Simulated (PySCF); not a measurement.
# How long does PBE0 take for C5H6F4O?

C5H6F4O (SMILES COC(F)=CCC(F)(F)F) has 16 atoms, and is taken here as neutral and with spin multiplicity 1. A TDDFT calculation at the PBE0/def2-SVPD level (263 basis functions) finished in 62 s in PySCF, on 1 thread of an Arm Neoverse V2. Every run below took under five minutes.

Neighbour distances: C–F 1.34 to 1.35 Å, C–O 1.33 to 1.42 Å, C–C 1.33 to 1.52 Å, C–H 1.08 to 1.09 Å. TDDFT calculations with polarisability, run with PySCF 2.14.0 (with in-house routines). Settings: density fitting. Hardware for each run: 1 thread of an Arm Neoverse V2.
- OPBE (def2-SVP, 170 functions; 3 singlets; Tamm–Dancoff; continuum solvent, chloroform): 18 s; lowest singlet excitation 6.80 eV, HOMO–LUMO gap 5.38 eV
- PBE0 (def2-SVPD, 263 functions; 6 singlets and 2 triplets): 62 s; lowest singlet excitation 6.09 eV, HOMO–LUMO gap 7.27 eV

No cost ratio is given, since the runs differ in settings.

Each time is the wall time of a single run on a host shared with other jobs, which makes it rough. The results hold for the settings shown, and need not be converged.
